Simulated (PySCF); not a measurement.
# Timings for TmH8O4: r²SCAN and B3LYP

TmH8O4 has 13 atoms, and is taken here with a charge of +2 and with spin multiplicity 1. A run at the B3LYP level (127 basis functions) needed 7.6 s in PySCF, on 2 threads of an Arm Neoverse V2, building on an earlier run. Every run below took under a minute.

Neighbour distances: Tm–O 2.43 Å, O–H 0.97 Å. Single points with forces, computed with PySCF 2.14.0. Settings: Tm lcecp-0-SVP with ECP59, O def2-SVP, H def2-SVP (127 functions); density fitting; 13 f electrons in the core, outside the multiplicity; started from an earlier run. Each run used 2 threads of an Arm Neoverse V2.

| Method | Energy (hartree) | HOMO–LUMO gap (eV) | Wall time |
| --- | --- | --- | --- |
| r²SCAN | −337.41859 | 8.16 | 12 s |
| B3LYP | −337.57862 | 9.01 | 7.6 s |

No cost ratio is given, because of a start from an earlier run.

The B3LYP run was launched with `OMP_NUM_THREADS=2 python run.py`.

Times are wall-clock times, each measured once on a host shared with other jobs, which makes it rough. Results belong to these settings; their convergence is not shown here.
